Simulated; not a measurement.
# Timings for Al32N31F: PBE, HSE06 and more

The system is a supercell of composition Al32N31F with a charge of +2 per cell. A run at the HSE06 level (64 atoms, 1×1×1 shifted k mesh) finished in 91 s, on 7 threads of an Arm Neoverse V2.

Cell: 64 atoms, edges of 8.755 Å, angles of 90°, 10.49 Å³ per atom. Single points with forces, populations and analysis of states, computed with an electronic-structure code. Settings: a 1×1×1 shifted k mesh; no spin polarisation; symmetry off.

| Method | Basis | Gap (eV) | Largest force (eV/Å) | Wall time | Hardware |
| --- | --- | --- | --- | --- | --- |
| LDA | PAW, 420 eV | 3.74 | 0.050 | 5.2 s | 1 × NVIDIA H100 + 2 threads, AMD EPYC 7R13 (Zen 3) |
| PBE | PAW, 420 eV | 3.84 | 0.033 | 5.1 s | 1 × NVIDIA H100 + 2 threads, AMD EPYC 7R13 (Zen 3) |
| r²SCAN | PAW, 500 eV | 4.44 | 0.080 | 7.9 s | 1 × NVIDIA H100 + 2 threads, AMD EPYC 7R13 (Zen 3) |
| HSE06 | PAW, 420 eV | 5.13 | 0.106 | 91 s | 7 threads, Arm Neoverse V2 |
| PBE0 | PAW, 420 eV | 5.88 | 0.107 | 24 s | 1 × NVIDIA H100 + 2 threads, AMD EPYC 7R13 (Zen 3) |

No ratio to PBE is drawn for r²SCAN, HSE06 or PBE0, because of different hardware or settings or a GPU on a shared host. From PBE to HSE06 the gap goes from 3.84 to 5.13 eV.

The HSE06 run was launched with `dft run in.yaml --threads 7 --pin off --max-ram 13300MiB --runs-dir r --events-out ev --progress --plain`.

Times are wall-clock times, each measured once on a host shared with other jobs, which makes it rough. Other jobs may have used the GPU too. The program was a development build of December 2026, and later builds may differ in speed. Gaps lie between the cell's highest filled and lowest empty level on the k mesh. The 1×1×1 mesh is coarse, and a denser one would cost more. Results belong to these settings; their convergence is not shown here.
